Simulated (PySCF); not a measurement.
# Timings for C2H4N3: PBE, B3LYP and more

C2H4N3 (SMILES c1n[nH]c[nH+]1) has 9 atoms, and is taken here with a charge of +1 and with spin multiplicity 1. A run at the B3LYP-D3(BJ)/def2-TZVP level (179 basis functions) finished in 11 s in PySCF, on 1 thread of an Arm Neoverse N1. Every run below took under a minute.

Neighbour distances: N–N 1.34 Å, C–N 1.30 to 1.37 Å, N–H 1.02 Å, C–H 1.09 Å. Single points, run with PySCF 2.14.0 (with in-house routines). Settings: def2-TZVP (179 functions); density fitting. Each one ran with 1 thread of an Arm Neoverse N1.

| Method | Energy (hartree) | HOMO–LUMO gap (eV) | Wall time |
| --- | --- | --- | --- |
| PBE-D3(BJ) | −242.42657 | 5.74 | 22 s |
| TPSS-D3(BJ) | −242.74962 | 5.91 | 32 s |
| B3LYP-D3(BJ) | −242.70885 | 7.45 | 11 s |
| BHandHLYP | −242.55190 | 10.06 | 10 s |
| PBE0-D3(BJ) | −242.43013 | 7.95 | 11 s |

At the same numerical settings on the same kind of machine, PBE0-D3(BJ) took about 0.52 times as long as PBE-D3(BJ). A ratio under one can come from fewer iterations or a quieter host. No ratio to PBE-D3(BJ) is drawn for TPSS-D3(BJ), since the runs differ in settings.

Times are wall-clock times, each measured once on a host shared with other jobs, which makes it rough. The results hold for the settings shown, and need not be converged.
